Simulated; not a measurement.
# Si3H2O: results and run times by method

Si3H2O (SMILES O1[Si]#[Si][SiH2]1) has 6 atoms, and is taken here as neutral and with spin multiplicity 1. A run at the r²SCAN-D4/def2-SVP level (78 basis functions) took 1.7 s, on 1 thread of an Intel Xeon 6975P-C (Granite Rapids). Every run below took under ten seconds.

Neighbour distances: Si–Si 2.32 to 2.34 Å, Si–O 1.66 to 1.68 Å, Si–H 1.47 Å. Single points, computed with an electronic-structure code. Each one ran with 1 thread of an Intel Xeon 6975P-C (Granite Rapids).
- r²SCAN-D4 (def2-SVP, 78 functions; no search from other starts): 1.7 s; energy −944.39398 hartree, HOMO–LUMO gap 0.57 eV
- HF (STO-3G, 34 functions): 0.14 s; energy −931.70631 hartree

No cost ratio is given, since the runs differ in settings.

The r²SCAN-D4/def2-SVP run was launched with `dft run input.yaml --threads 1 --pin off --max-ram 2610MiB --events-out events.jsonl --progress --plain --runs-dir runs`.

Times are wall-clock times, each measured once on a shared host, where other jobs can slow it. The program was a development build of December 2026, and later builds may differ in speed. Unless noted, its times include a search for a lower state from other starts. The results hold for the settings shown, and need not be converged.
